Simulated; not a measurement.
# C5H6O2: results and run times by method

C5H6O2 (SMILES CC1=CCC(=O)O1) has 13 atoms, and is taken here as neutral and with spin multiplicity 1. A run at the B2PLYP/def2-TZVPP level needed 21 s, on 4 threads of an Intel Xeon at 2.5 GHz (Skylake/Cascade Lake). Every run below took under a minute.

Neighbour distances: C–O 1.19 to 1.39 Å, C–C 1.33 to 1.51 Å, C–H 1.08 to 1.09 Å. Single points, computed with an electronic-structure code. Settings: def2-TZVPP. Each run used 4 threads of an Intel Xeon at 2.5 GHz (Skylake/Cascade Lake).

| Method | Energy (hartree) | Wall time | Notes |
| --- | --- | --- | --- |
| LDA | −341.87438 | 3.9 s |  |
| PBE-D4 | −344.33012 | 7.8 s |  |
| r²SCAN-D4 | −344.54289 | 11 s |  |
| B3LYP-D4 | −344.74589 | 9.2 s |  |
| PBE0-D4 | −344.34378 | 7.8 s |  |
| ωB97M-V | −344.60401 | 21 s |  |
| B2PLYP | −344.45527 | 21 s | 7 frozen orbitals |

With matching settings and hardware, r²SCAN-D4 took about 1.5 times as long as PBE-D4, ωB97M-V about 2.6 times and B2PLYP about 2.6 times.

The B2PLYP run was launched with `dft run input.yaml --threads 4 --pin off --max-ram 10240MiB --backend cpu --events-out ev --progress --plain --runs-dir out`.

Each time is the wall time of a single run on a host shared with other jobs, which makes it rough. The times of the program are those of a development build of December 2026. Unless noted, its times include a search for a lower state from other starts. The results hold for the settings shown, and need not be converged.
